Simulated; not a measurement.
# CH5ISn2: results and run times by method

CH5ISn2 has 9 atoms, and is taken here as neutral and with spin multiplicity 1. A run at the r²SCAN-D4/def2-SVP level (117 basis functions) needed 3.3 s, on 2 threads of an Arm Neoverse V1. Every run below took under ten seconds.

Neighbour distances include: Sn–I 2.68 Å, Sn–Sn 3.02 Å, Sn–C 2.22 Å, Sn–H 1.77 Å. No bond of normal length joins CH4ISn2 and H, which come within 2.15 Å. Single points, run with an electronic-structure code. Hardware for each run: 2 threads of an Arm Neoverse V1.

| Method | Basis | Energy (hartree) | Wall time | Notes |
| --- | --- | --- | --- | --- |
| r²SCAN-D4 | def2-SVP (117 functions) | −767.65382 | 3.3 s | no search from other starts; core potential |
| HF | STO-3G (91 functions) | −18817.58586 | 2.5 s |  |

No ratio is drawn from the two times, since the runs differ in settings.

The r²SCAN-D4/def2-SVP run was launched with `dft run input.yaml --threads 2 --pin off --max-ram 4350MiB --events-out events.jsonl --progress --plain --runs-dir runs`.

Times are wall-clock times, each measured once on a host shared with other jobs, which makes it rough. The times of the program are those of a development build of December 2026. Unless noted, its times include a search for a lower state from other starts. The results hold for the settings shown, and need not be converged.
